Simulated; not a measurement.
# How long does CCSD(T) take for C3H6GeN2?

C3H6GeN2 (SMILES [GeH3][n]1ccnc1) has 12 atoms, and is taken here as neutral and with spin multiplicity 1. A run at the CCSD(T)/def2-SVP level (132 basis functions) needed 36 s, on 2 threads of an Arm Neoverse V1. Every run below took under a minute.

Neighbour distances include: Ge–N 1.87 Å, C–N 1.31 to 1.38 Å, C–C 1.37 Å, Ge–H 1.53 Å. Single points, computed with an electronic-structure code. Each run used 2 threads of an Arm Neoverse V1.

| Method | Basis | Energy (hartree) | Correlation energy (hartree) | Wall time | Notes |
| --- | --- | --- | --- | --- | --- |
| MP2 | def2-TZVPP (287 functions) | −2302.57631 | −1.13892 | 12 s | 14 frozen orbitals |
| CCSD(T) | def2-SVP (132 functions) | −2301.93861 | −1.01898 | 36 s | 14 frozen orbitals |

No ratio is drawn from the two times, since the runs differ in settings.

Another geometry was used too. Neighbour distances include: Ge–N 1.84 Å, C–N 1.30 to 1.38 Å, C–C 1.36 Å, Ge–H 1.49 to 1.50 Å. Single point, computed with an electronic-structure code. Settings: def2-SVP (132 functions); no search from other starts. r²SCAN-D4 took 3.3 s on 2 threads of an Arm Neoverse V1. Result: energy −2303.86351 hartree, HOMO–LUMO gap 5.50 eV.

The CCSD(T)/def2-SVP run was launched with `dft run input.yaml --threads 2 --pin off --max-ram 5220MiB --events-out events.jsonl --progress --plain --runs-dir runs`.

Each time is the wall time of a single run on a shared host, where other jobs can slow it. The times of the program are those of a development build of December 2026. Unless noted, its times include a search for a lower state from other starts. The results hold for the settings shown, and need not be converged.
